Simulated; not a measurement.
# How long does CCSD(T) take for C2H10SiSn?

C2H10SiSn (SMILES [CH3][SnH2][CH2][SiH3]) has 14 atoms, and is taken here as neutral and with spin multiplicity 1. A run at the CCSD(T)/def2-TZVPP level (294 basis functions) finished in 3.7 s, on one NVIDIA H100 GPU and 2 threads of an AMD EPYC 7R13 (Zen 3).

Neighbour distances include: Sn–C 2.14 to 2.15 Å, Si–C 1.86 Å, Sn–H 1.71 Å, Si–H 1.49 Å. Single points, computed with an electronic-structure code. Settings: core potential. Each run used one NVIDIA H100 GPU and 2 threads of an AMD EPYC 7R13 (Zen 3).

| Method | Basis | Energy (hartree) | Correlation energy (hartree) | HOMO–LUMO gap (eV) | Dipole (D) | Wall time | Notes |
| --- | --- | --- | --- | --- | --- | --- | --- |
| PBE-D4 | def2-TZVPP (294 functions) | −585.76723 | – | 6.30 | 0.83 | 1.8 s | also forces |
| r²SCAN-D4 | def2-TZVPP (294 functions) | −586.04524 | – | 6.97 | 0.84 | 2.1 s | also forces |
| PBE0-D4 | def2-TZVPP (294 functions) | −585.82960 | – | 8.20 | – | 2.0 s |  |
| ωB97M-V | def2-TZVPP (294 functions) | −585.90510 | – | 11.64 | 0.81 | 3.7 s | also forces |
| ωB97X-V | def2-TZVPP (294 functions) | −585.96092 | – | 12.19 | – | 2.2 s |  |
| B2PLYP | def2-TZVPP (294 functions) | −585.62642 | – | – | – | 2.7 s | 11 frozen orbitals |
| MP2 | def2-QZVPP (566 functions) | −584.95531 | −1.07517 | – | – | 3.8 s | 11 frozen orbitals |
| CCSD(T) | def2-TZVPP (294 functions) | −584.77756 | −0.91235 | – | – | 3.7 s | 11 frozen orbitals |

No ratio to PBE-D4/def2-TZVPP is drawn for the higher levels, because of different settings or a GPU on a shared host.

The CCSD(T)/def2-TZVPP run was launched with `dft run in.yaml --threads 2 --pin off --events-out ev --progress --plain --max-ram 22528MiB --backend cuda --devices 0, --max-vram 18GiB`.

Times are wall-clock times, each measured once on a shared host, where other jobs can slow it. Other jobs may have used the GPU too. The times of the program are those of a development build of December 2026. Unless noted, its times include a search for a lower state from other starts. Results belong to these settings; their convergence is not shown here.
